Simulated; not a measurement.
# The cost of calculations on MnSn

The system is a crystal of composition MnSn. A run at the r²SCAN level (4 atoms, 12×12×8 k mesh) needed 5.7 min, on 1 thread of an Intel Xeon at 2.7 GHz. Every run below took under ten minutes.

Cell: 4 atoms, space group P6_3/mmc, edges of 4.069, 4.069 and 5.554 Å, angles of 90°, 90° and 120°, 19.91 Å³ per atom. Single points with forces, stress, bands on a path, DOS, Bader charges, populations and fields on a grid, computed with an electronic-structure code. Settings: a 12×12×8 k mesh; spin-polarised.
- PBE (plane waves to 420 eV with PAW; started from an earlier run): 81 s on 1 thread of an Arm Neoverse V2; no gap, pressure 0.0 GPa, net moment 5.58 μB
- PBEsol (plane waves to 420 eV with PAW): 3.2 min on 1 thread of an Intel Xeon at 2.7 GHz; no gap, pressure −4.5 GPa, net moment 5.58 μB
- r²SCAN (plane waves to 500 eV with PAW): 5.7 min on 1 thread of an Intel Xeon at 2.7 GHz; no gap, pressure 3.1 GPa, net moment 6.36 μB

No ratio to PBE is drawn for r²SCAN, since the runs differ in hardware and settings.

The r²SCAN run was launched with `dft run input.yaml --threads 1 --pin off --max-ram 2560MiB --backend cpu --events-out ev --progress --plain --runs-dir out`.

Times are wall-clock times, each measured once on a host shared with other jobs, which makes it rough. The times of the program are those of a development build of December 2026. With spin, its times can include a search for a lower state. Some runs may not have reached the lowest state. The results hold for the settings shown, and need not be converged.
